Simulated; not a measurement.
# What r²SCAN and PBE0 cost for Si2HClF2

Si2HClF2 (SMILES F[SiH](F)[Si]Cl) has 6 atoms, and is taken here as neutral and with spin multiplicity 3, which need not be its ground state. A run at the PBE0/def2-TZVPD level (221 basis functions) needed 62 s, on 1 thread of an AMD EPYC (Zen 3). Every run below took under five minutes.

Neighbour distances: Si–Cl 2.06 Å, Si–Si 2.26 Å, Si–F 1.61 Å, Si–H 1.44 Å. Single points, computed with an electronic-structure code. Settings: unrestricted. Each one ran with 1 thread of an AMD EPYC (Zen 3).
- r²SCAN-D4 (def2-SVP, 87 functions; no search from other starts): 9.0 s; energy −1238.90100 hartree
- HF (STO-3G, 38 functions): 1.3 s; energy −1222.46533 hartree

No cost ratio is given, since the runs differ in settings.

Another geometry was used too. Neighbour distances: Si–Cl 2.10 Å, Si–Si 2.42 Å, Si–F 1.62 to 1.63 Å, Si–H 1.49 Å. Single point, computed with an electronic-structure code. Settings: def2-TZVPD (221 functions); unrestricted. PBE0 took 62 s on 1 thread of an AMD EPYC (Zen 3). Result: energy −1239.10260 hartree.

The PBE0/def2-TZVPD run was launched with `dft run input.yaml --threads 1 --pin off --max-ram 2610MiB --events-out events.jsonl --progress --plain --runs-dir runs`.

Each time is the wall time of a single run on a host shared with other jobs, which makes it rough. The program was a development build of December 2026, and later builds may differ in speed. Unless noted, its times include a search for a lower state from other starts. The results hold for the settings shown, and need not be converged.
